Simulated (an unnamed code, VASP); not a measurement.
How long does HSE06 take for AlSi40H23O8Cl2?

The system is a slab of composition AlSi40H23O8Cl2. A run at the HSE06-D3(BJ) level (74 atoms, 1×1×1 k mesh) finished in 9.0 s in the unnamed code, on one NVIDIA H100 GPU and 4 threads of an AMD EPYC 7R13 (Zen 3).

Cell: 74 atoms, edges of 10.862, 10.862 and 24.070 Å, angles of 90°. Single points, computed with the unnamed code. Settings: a 1×1×1 k mesh; no spin polarisation. Each run used one NVIDIA H100 GPU and 4 threads of an AMD EPYC 7R13 (Zen 3).

Method        Basis        Gap (eV)  Largest force (eV/Å)  Wall time  Notes
LDA           PAW, 420 eV  1.17      0.701                 2.9 s      also forces
PBE           PAW, 420 eV  1.30      0.396                 3.0 s      also forces
r²SCAN        PAW, 500 eV  1.55      0.493                 4.7 s      also forces
HSE06-D3(BJ)  PAW, 420 eV  2.05      –                     9.0 s

No ratio to PBE is drawn for r²SCAN or HSE06-D3(BJ), since the runs differ in settings. The gap is 0.75 eV wider with HSE06-D3(BJ) than with PBE.

The cell is the same as above. Single points with forces and stress, run with VASP 6.6.1. Settings: a 1×1×1 k mesh; no spin polarisation.

Method        Basis                           Gap (eV)  Largest force (eV/Å)  Hardware                                              Notes
PBE           PAW (Al, Cl, H, O, Si), 520 eV  1.30      0.400                 1 MPI rank, Intel Xeon
r²SCAN        PAW (Al, Cl, H, O, Si), 580 eV  1.56      0.514                 1 MPI rank, Intel Xeon
HSE06-D3(BJ)  PAW (Al, Cl, H, O, Si), 520 eV  2.06      0.568                 1 × NVIDIA H100 + 4 MPI ranks, AMD EPYC 7R13 (Zen 3)  PRECFOCK = Fast

From PBE to HSE06-D3(BJ) the gap goes from 1.30 to 2.06 eV.

Each step of the HSE06-D3(BJ) (VASP) run was launched with:
    mpirun -np 4 vasp_gam > vasp.out

Times are wall-clock times, each measured once on a host shared with other jobs, which makes it rough. Other jobs may have used the GPU too. The times of the unnamed code are those of a development build of December 2026. Gaps lie between the cell's highest filled and lowest empty level on the k mesh. Results belong to these settings; their convergence is not shown here.
